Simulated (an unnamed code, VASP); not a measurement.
# RuB: results and run times by method

The system is a crystal of composition RuB. A relaxation of cell and atoms at the r²SCAN level (6 atoms, 12×12×8 k mesh) finished in 54 s in the unnamed code, on 1 thread of an Intel Xeon 6975P-C (Granite Rapids).

Starting cell: 6 atoms, space group Pm-3m, edges of 3.792, 3.792 and 4.644 Å, angles of 90°, 90° and 120°, 9.64 Å³ per atom. Relaxation of cell and atoms, run with the unnamed code. Settings: plane waves to 500 eV with PAW; a 12×12×8 k mesh; no spin polarisation. r²SCAN took 54 s on 1 thread of an Intel Xeon 6975P-C (Granite Rapids). Result: relaxed volume 9.63 Å³/atom, no gap.

Another cell: 4 atoms, space group Pm-3m, edges of 2.693, 5.387 and 2.693 Å, angles of 90°, 9.77 Å³ per atom. Single point with fields on a grid, run with VASP 6.6.1. Settings: plane waves to 520 eV with PAW (B, Ru_pv); a 10×5×10 k mesh; no spin polarisation; PBE, with 1 MPI rank on an Intel Xeon 6975P-C (Granite Rapids). Result: no gap, pressure 0.1 GPa.

A busy host probably lengthened the run of PBE.

The r²SCAN run was launched with `dft run input.yaml --threads 1 --pin off --max-ram 2560MiB --backend cpu --events-out ev --progress --plain --runs-dir out`.

Each time is the wall time of a single run on a shared host, where other jobs can slow it. The unnamed code was a development build of December 2026, and later builds may differ in speed. The results hold for the settings shown, and need not be converged.
